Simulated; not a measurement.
# CH4F3NOW at 11 levels of theory: results, times and hardware

CH4F3NOW (SMILES C[N]=[W]([OH])([F])([F])[F]) has 11 atoms, and is taken here as neutral and with spin multiplicity 1. A run at the CCSD(T)/def2-SVP level (136 basis functions) finished in 15 s, on 4 threads of an AMD EPYC 9R45 (Zen 5).

Neighbour distances include: W–F 1.88 Å, W–O 1.88 Å, W–N 1.71 Å, C–N 1.42 Å. Single points, run with an electronic-structure code. Settings: core potential. Each run used 4 threads of an AMD EPYC 9R45 (Zen 5).

| Method | Basis | Energy (hartree) | Correlation energy (hartree) | HOMO–LUMO gap (eV) | Dipole (D) | Wall time | Notes |
| --- | --- | --- | --- | --- | --- | --- | --- |
| BLYP-D4 | def2-TZVPP (298 functions) | −537.52695 | – | 4.16 | – | 1.3 s |  |
| revPBE-D4 | def2-TZVPP (298 functions) | −537.51884 | – | 4.21 | – | 1.2 s |  |
| B97M-V | def2-TZVPP (298 functions) | −537.43342 | – | 4.67 | – | 4.3 s |  |
| r²SCAN-D4 | def2-TZVPP (298 functions) | −537.41066 | – | 4.57 | 4.71 | 2.6 s | also forces |
| HSE06-D4 | def2-TZVPP (298 functions) | −537.06123 | – | 5.68 | – | 2.1 s |  |
| PBE0-D4 | def2-TZVPP (298 functions) | −537.08253 | – | 6.47 | – | 1.8 s |  |
| r²SCAN0-D4 | def2-TZVPP (298 functions) | −537.26267 | – | 6.75 | – | 2.9 s |  |
| B2PLYP | def2-TZVPP (298 functions) | −537.17416 | – | – | – | 3.9 s | 6 frozen orbitals |
| MP2 | def2-TZVPP (298 functions) | −536.50333 | −1.88523 | – | – | 2.6 s | 6 frozen orbitals |
| RPA@PBE | def2-TZVPP (298 functions) | −537.25820 | −2.76520 | – | – | 4.4 s | 6 frozen orbitals |
| CCSD(T) | def2-SVP (136 functions) | −535.46150 | −1.46550 | – | – | 15 s | 6 frozen orbitals |

On like hardware and at like settings, B2PLYP/def2-TZVPP took about 3.0 times as long as BLYP-D4/def2-TZVPP, MP2/def2-TZVPP about 2.0 times and RPA@PBE/def2-TZVPP about 3.4 times. No ratio to BLYP-D4/def2-TZVPP is drawn for r²SCAN-D4/def2-TZVPP or CCSD(T)/def2-SVP, since the runs differ in settings.

The CCSD(T)/def2-SVP run was launched with `dft run in.yaml --threads 4 --pin off --events-out ev --progress --plain --max-ram 11315MiB`.

Each time is the wall time of a single run on a shared host, where other jobs can slow it. The times of the program are those of a development build of December 2026. Unless noted, its times include a search for a lower state from other starts. The results hold for the settings shown, and need not be converged.
